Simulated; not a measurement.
# What HF and r²SCAN cost for C2H9AlO2

C2H9AlO2 (SMILES C[O+](C)[AlH2-][OH]) has 14 atoms, and is taken here as neutral and with spin multiplicity 1. A run at the r²SCAN-D4/def2-SVP level (119 basis functions) took 2.1 s, on 2 threads of an Intel Xeon Platinum 8259CL (Cascade Lake). Every run below took under ten seconds.

Neighbour distances include: Al–O 1.65 to 1.92 Å, C–O 1.41 Å, Al–H 1.56 Å, O–H 0.95 Å. Single points, computed with an electronic-structure code. Hardware for each run: 2 threads of an Intel Xeon Platinum 8259CL (Cascade Lake).
- r²SCAN-D4 (def2-SVP, 119 functions; no search from other starts): 2.1 s; energy −474.12802 hartree, HOMO–LUMO gap 6.38 eV
- HF (STO-3G, 38 functions): 0.30 s; energy −466.75655 hartree

No ratio is drawn from the two times, since the runs differ in settings.

The r²SCAN-D4/def2-SVP run was launched with `dft run input.yaml --threads 2 --pin off --max-ram 5220MiB --events-out events.jsonl --progress --plain --runs-dir runs`.

Each time is the wall time of a single run on a host shared with other jobs, which makes it rough. The times of the program are those of a development build of December 2026. Unless noted, its times include a search for a lower state from other starts. Results belong to these settings; their convergence is not shown here.
